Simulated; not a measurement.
What PBE and r²SCAN cost for Hf7TiO16

The system is a periodic cell of composition Hf7TiO16. A relaxation of cell and atoms at the r²SCAN level (24 atoms, 2×4×4 k mesh) took 4.6 min, on 8 threads of an Intel Xeon Platinum 8259CL (Cascade Lake). Every run below took under five minutes.

Starting cell: 24 atoms, space group P222, edges of 10.064, 5.032 and 5.172 Å, angles of 90°, 10.91 Å³ per atom. Relaxations of cell and atoms, computed with an electronic-structure code. Settings: a 2×4×4 k mesh; no spin polarisation. Each run used 8 threads of an Intel Xeon Platinum 8259CL (Cascade Lake).

Method  Basis                         Relaxed volume (Å³/atom)  Gap (eV)  Wall time
PBE     PAW (an earlier set), 420 eV  11.23                     3.46      3.3 min
PBEsol  PAW (an earlier set), 420 eV  10.82                     3.51      3.0 min
r²SCAN  PAW (an earlier set), 500 eV  10.96                     3.94      4.6 min

No ratio to PBE is drawn for r²SCAN, since the runs differ in settings.

The r²SCAN run was launched with:
    dft run input.yaml --threads 8 --pin off --max-ram 24576MiB --backend cpu --events-out ev --progress --plain --runs-dir out

Times are wall-clock times, each measured once on a host shared with other jobs, which makes it rough. The times of the program are those of a development build of December 2026. Gaps are read on the k mesh, which can miss the band edges. The results hold for the settings shown, and need not be converged.
